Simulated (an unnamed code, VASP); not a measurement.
# Cs2SiSb2: results and run times by method

The system is a crystal of composition Cs2SiSb2. A relaxation of cell and atoms at the r²SCAN+rVV10 level (5 atoms, 6×6×2 k mesh) took 48 min in VASP, with 1 MPI rank on an Intel Xeon.

Starting cell: 5 atoms, space group P-3m1, edges of 4.876, 4.876 and 11.374 Å, angles of 90°, 90° and 120°, 46.85 Å³ per atom. Relaxation of cell and atoms, run with VASP 6.6.1. Settings: plane waves to 550 eV with PAW (Cs_sv, Sb, Si); a 6×6×2 k mesh; no spin polarisation. r²SCAN+rVV10 took 48 min with 1 MPI rank on an Intel Xeon. Result: relaxed volume 48.22 Å³/atom, no gap.

The time of r²SCAN+rVV10 includes a first relaxation with PBE, which took 6.1 min.

Starting cell: 10 atoms, space group P1, edges of 4.872, 9.801 and 11.353 Å, angles of 89.2°, 88.9° and 119.7°, 47.05 Å³ per atom. Relaxation of cell and atoms, computed with the unnamed code. Settings: plane waves to 420 eV with PAW; a 4×4×2 k mesh; no spin polarisation; PBEsol. Result: relaxed volume 48.85 Å³/atom, no gap.

Each step of the r²SCAN+rVV10 run was launched with `mpirun -np 1 vasp_std > vasp.out`.

Times are wall-clock times, each measured once on a shared host, where other jobs can slow it. The unnamed code was a development build of December 2026. Results belong to these settings; their convergence is not shown here.
